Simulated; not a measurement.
# Timings for C4H8OS3: r²SCAN and PBE0

C4H8OS3 (SMILES CSC1OCCSS1) has 16 atoms, and is taken here as neutral and with spin multiplicity 3, which need not be its ground state. A run at the PBE0/def2-SVPD level (248 basis functions) took 21 s, on 4 threads of an Arm Neoverse V1.

Neighbour distances include: S–S 2.08 Å, C–S 1.82 to 1.87 Å, C–O 1.39 to 1.42 Å, C–C 1.53 Å. Single point, computed with an electronic-structure code. Settings: def2-SVPD (248 functions); unrestricted. PBE0 took 21 s on 4 threads of an Arm Neoverse V1. Result: energy −1425.70621 hartree.

Another geometry was used too. Neighbour distances include: S–S 2.03 Å, C–S 1.81 to 1.85 Å, C–O 1.37 to 1.42 Å, C–C 1.53 Å. Single point, run with an electronic-structure code. Settings: def2-SVP (164 functions); unrestricted; no search from other starts. r²SCAN-D4 took 5.7 s on 4 threads of an Arm Neoverse V1. Result: energy −1426.13243 hartree.

The PBE0/def2-SVPD run was launched with `dft run input.yaml --threads 4 --pin off --max-ram 7830MiB --events-out events.jsonl --progress --plain --runs-dir runs`.

Times are wall-clock times, each measured once on a host shared with other jobs, which makes it rough. The program was a development build of December 2026, and later builds may differ in speed. Unless noted, its times include a search for a lower state from other starts. Results belong to these settings; their convergence is not shown here.
